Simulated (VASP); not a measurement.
# What RPBE and r²SCAN cost for LuAu2Si2

The system is a crystal of composition LuAu2Si2. A relaxation of cell and atoms at the r²SCAN level (5 atoms, 5×5×5 k mesh) took 62 min in VASP, with 1 MPI rank on an AMD EPYC (Zen 5).

Starting cell: 5 atoms, space group I4/mmm, edges of 4.305, 4.305 and 6.007 Å, angles of 69°, 69° and 90°, 19.20 Å³ per atom. Relaxations of cell and atoms, computed with VASP 6.6.1. Settings: a 5×5×5 k mesh; no spin polarisation. Each run used 1 MPI rank on an AMD EPYC (Zen 5).
- RPBE-D3(BJ)+U (plane waves to 600 eV with PAW (Au, Lu, Si); U = 6 eV on Au): 12 min; relaxed volume 14.87 Å³/atom, no gap
- r²SCAN (plane waves to 660 eV with PAW (Au, Lu, Si)): 62 min; relaxed volume 18.05 Å³/atom, no gap

No ratio is drawn from the two times, since the runs differ in settings. The time of r²SCAN includes a first relaxation with PBE, which took 17 min.

Each step of the r²SCAN run was launched with `mpirun -np 1 vasp_std > vasp.out`.

Times are wall-clock times, each measured once on a shared host, where other jobs can slow it. Results belong to these settings; their convergence is not shown here.
